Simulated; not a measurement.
# AgNH3I at 6 levels of theory: results, times and hardware

AgNH3I has 6 atoms, and is taken here as neutral and with spin multiplicity 1. A geometry optimisation at the B2PLYP/def2-TZVPP level (179 basis functions) finished in 54 s, on 4 threads of an Intel Xeon at 2.7 GHz. Every run below took under a minute.

Neighbour distances at the start: Ag–I 2.57 Å, Ag–N 2.19 Å, N–H 1.03 Å. Geometry optimisations, computed with an electronic-structure code. Settings: core potential.
- PBE-D4 (def2-SVP, 86 functions): 15 s on 2 threads of an Intel Xeon at 2.5 GHz (Skylake/Cascade Lake); energy −501.18950 hartree, dipole 9.17 D
- r²SCAN-D4 (def2-TZVPP, 179 functions): 29 s on 4 threads of an Arm Neoverse N1; energy −501.50992 hartree, dipole 9.26 D
- HF (def2-SVP, 86 functions): 26 s on 2 threads of an Intel Xeon at 2.5 GHz (Skylake/Cascade Lake); energy −498.98520 hartree, dipole 11.05 D
- B3LYP-D4 (def2-TZVPP, 179 functions): 24 s on 4 threads of an Arm Neoverse N1; energy −501.53369 hartree, dipole 9.31 D
- PBE0-D4 (def2-TZVPP, 179 functions): 18 s on 4 threads of an Intel Xeon at 2.7 GHz; energy −501.31982 hartree, dipole 9.44 D
- B2PLYP (def2-TZVPP, 179 functions; 5 frozen orbitals): 54 s on 4 threads of an Intel Xeon at 2.7 GHz; energy −501.07630 hartree

No ratio to PBE-D4/def2-SVP is drawn for the higher levels, since the runs differ in hardware and settings.

The B2PLYP/def2-TZVPP run was launched with `dft run input.yaml --threads 4 --pin off --max-ram 10240MiB --backend cpu --events-out ev --progress --plain --runs-dir out`.

Each time is the wall time of a single run on a shared host, where other jobs can slow it. The program was a development build of December 2026, and later builds may differ in speed. Unless noted, its times include a search for a lower state from other starts. Results belong to these settings; their convergence is not shown here.
